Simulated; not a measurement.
# How long does CCSD(T) take for MoH2O4?

MoH2O4 has 7 atoms, and is taken here as neutral and with spin multiplicity 1. A run at the CCSD(T)/def2-TZVP level (176 basis functions) needed 3.3 min, on 2 threads of an Arm Neoverse V1, building on an earlier run. Every run below took under five minutes.

Neighbour distances: Mo–O 1.88 to 1.96 Å, O–O 1.41 Å, Mo–H 1.67 Å. Single points, run with an electronic-structure code. Settings: def2-TZVP (176 functions); no search from other starts; core potential; started from an earlier run. Each run used 2 threads of an Arm Neoverse V1.
- LDA: 1.8 s; energy −368.10456 hartree, HOMO–LUMO gap 1.91 eV
- PBE-D4 (also forces): 3.6 s; energy −370.08130 hartree, HOMO–LUMO gap 1.89 eV, dipole 0.80 D
- r²SCAN-D4: 6.0 s; energy −370.22163 hartree, HOMO–LUMO gap 2.05 eV
- CAM-B3LYP-D4: 4.9 s; energy −370.14287 hartree, HOMO–LUMO gap 6.16 eV
- PBE0-D4: 4.2 s; energy −369.96455 hartree, HOMO–LUMO gap 3.77 eV
- CCSD(T) (4 frozen orbitals): 3.3 min; energy −369.52252 hartree, correlation energy −1.53926 hartree

No ratio to PBE-D4 is drawn for the higher levels, since the runs differ in settings. The T1 diagnostic reaches 0.046, so coupled cluster is less dependable here than usual.

The CCSD(T) run was launched with `dft run in.yaml --threads 2 --pin off --events-out ev --progress --plain --max-ram 4352MiB`.

Times are wall-clock times, each measured once on a host shared with other jobs, which makes it rough. The times of the program are those of a development build of December 2026. Results belong to these settings; their convergence is not shown here.
